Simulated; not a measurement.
# The cost of calculations on C7H8ClN

C7H8ClN has 17 atoms, and is taken here with a charge of +1 and with spin multiplicity 2. A run at the MP2/def2-QZVPP level (766 basis functions) finished in 12 s, on one NVIDIA H100 GPU and 2 threads of an AMD EPYC 7R13 (Zen 3). Every run below took under a minute.

Neighbour distances include: C–Cl 1.73 Å, C–N 1.39 Å, C–C 1.38 to 1.49 Å, N–H 1.01 Å. Single points, computed with an electronic-structure code. Settings: unrestricted. Hardware for each run: one NVIDIA H100 GPU and 2 threads of an AMD EPYC 7R13 (Zen 3).

| Method | Basis | Energy (hartree) | Correlation energy (hartree) | Wall time | Notes |
| --- | --- | --- | --- | --- | --- |
| PBE-D4 | def2-TZVPP (402 functions) | −785.79357 | – | 4.1 s |  |
| r²SCAN-D4 | def2-TZVPP (402 functions) | −786.16888 | – | 5.0 s |  |
| B3LYP-D4 | def2-TZVPP (402 functions) | −786.42561 | – | 6.5 s |  |
| PBE0-D4 | def2-TZVPP (402 functions) | −785.85352 | – | 6.5 s |  |
| ωB97M-V | def2-TZVPP (402 functions) | −786.21806 | – | 6.0 s |  |
| B2PLYP | def2-TZVPP (402 functions) | −785.95857 | – | 7.0 s | 13 frozen orbitals |
| MP2 | def2-TZVPP (402 functions) | −785.02260 | −1.44804 | 6.0 s | 13 frozen orbitals |
| MP2 | def2-QZVPP (766 functions) | −785.15039 | −1.54962 | 12 s | 13 frozen orbitals |

No ratio to PBE-D4/def2-TZVPP is drawn for the higher levels, because of different settings or searches for a lower state. ⟨S²⟩ of the unrestricted determinant reaches 1.09, against 0.75 for a pure spin state.

The MP2/def2-QZVPP run was launched with `dft run in.yaml --threads 2 --pin off --events-out ev --progress --plain --max-ram 22528MiB --backend cuda --devices 0, --max-vram 18GiB`.

Each time is the wall time of a single run on a host shared with other jobs, which makes it rough. Other jobs may have used the GPU too. The program was a development build of December 2026, and later builds may differ in speed. Unless noted, its times include a search for a lower state from other starts. Results belong to these settings; their convergence is not shown here.
